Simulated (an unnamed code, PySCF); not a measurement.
InBSiH4ClF at 6 levels of theory: results, times and hardware

InBSiH4ClF has 9 atoms, and is taken here as neutral and with spin multiplicity 1. A run at the CCSD/def2-SVP level (110 basis functions) finished in 60 s in PySCF, on 1 thread of an Intel Xeon at 2.7 GHz.

Neighbour distances include: In–Cl 2.66 Å, In–B 2.33 Å, Si–Cl 2.15 Å, B–Si 1.99 Å. Single points, run with PySCF 2.14.0. Settings: core potential. Hardware for each run: 1 thread of an Intel Xeon at 2.7 GHz.

Method  Basis                      Energy (hartree)  Correlation energy (hartree)  HOMO–LUMO gap (eV)  Dipole (D)  Wall time  Notes
r²SCAN  def2-TZVP (210 functions)  −1066.99689       –                             2.66                2.70        7.2 min    also forces
HF      def2-SVP (110 functions)   −1063.78678       –                             10.28               3.31        17 s       also forces
PBE0    def2-SVP (110 functions)   −1066.21673       –                             4.29                2.95        59 s       also forces
CCSD    def2-SVP (110 functions)   −1064.42822       −0.64144                      –                   –           60 s       16 frozen orbitals

On like hardware and at like settings, PBE0/def2-SVP took about 3.4 times as long as HF/def2-SVP. No ratio to HF/def2-SVP is drawn for CCSD/def2-SVP, since the runs differ in settings.

Neighbour distances at the start include: In–Cl 3.03 Å, In–B 2.30 Å, Si–Cl 2.14 Å, B–Si 2.06 Å. Geometry optimisations, run with the unnamed code. Settings: def2-SVP (110 functions); core potential. Each one ran with 1 thread of an Intel Xeon at 2.5 GHz (Skylake/Cascade Lake).

Method     Energy (hartree)  Dipole (D)
PBE-D4     −1066.15830       2.13
r²SCAN-D4  −1066.58792       2.14

The CCSD/def2-SVP run was launched with:
    OMP_NUM_THREADS=1 python input.py

Times are wall-clock times, each measured once on a shared host, where other jobs can slow it. Results belong to these settings; their convergence is not shown here.
